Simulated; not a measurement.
# Timings for C4H9BO: r²SCAN, CCSD(T) and more

C4H9BO (SMILES BC1(C)CCO1) has 15 atoms, and is taken here as neutral and with spin multiplicity 1. A run at the CCSD(T)/def2-SVP level (129 basis functions) needed 32 s, on 2 threads of an Arm Neoverse V2.

Neighbour distances include: C–O 1.43 to 1.46 Å, C–C 1.51 to 1.60 Å, B–C 1.54 Å, C–H 1.11 to 1.12 Å. Single points, run with an electronic-structure code. Each run used 2 threads of an Arm Neoverse V2.
- MP2 (def2-TZVPP, 312 functions; 6 frozen orbitals): 12 s; energy −257.30139 hartree, correlation energy −1.02364 hartree
- CCSD(T) (def2-SVP, 129 functions; 6 frozen orbitals): 32 s; energy −256.91286 hartree, correlation energy −0.92329 hartree

No ratio is drawn from the two times, since the runs differ in settings.

Another geometry was used too. Neighbour distances include: C–O 1.42 to 1.46 Å, C–C 1.53 to 1.55 Å, B–C 1.58 Å, C–H 1.09 to 1.10 Å. Single point, run with an electronic-structure code. Settings: def2-SVP (129 functions); no search from other starts. r²SCAN-D4 took 3.0 s on 2 threads of an Arm Neoverse V2. Result: energy −257.49321 hartree, HOMO–LUMO gap 3.37 eV.

The CCSD(T)/def2-SVP run was launched with `dft run input.yaml --threads 2 --pin off --max-ram 5220MiB --events-out events.jsonl --progress --plain --runs-dir runs`.

Times are wall-clock times, each measured once on a shared host, where other jobs can slow it. The program was a development build of December 2026, and later builds may differ in speed. Unless noted, its times include a search for a lower state from other starts. Results belong to these settings; their convergence is not shown here.
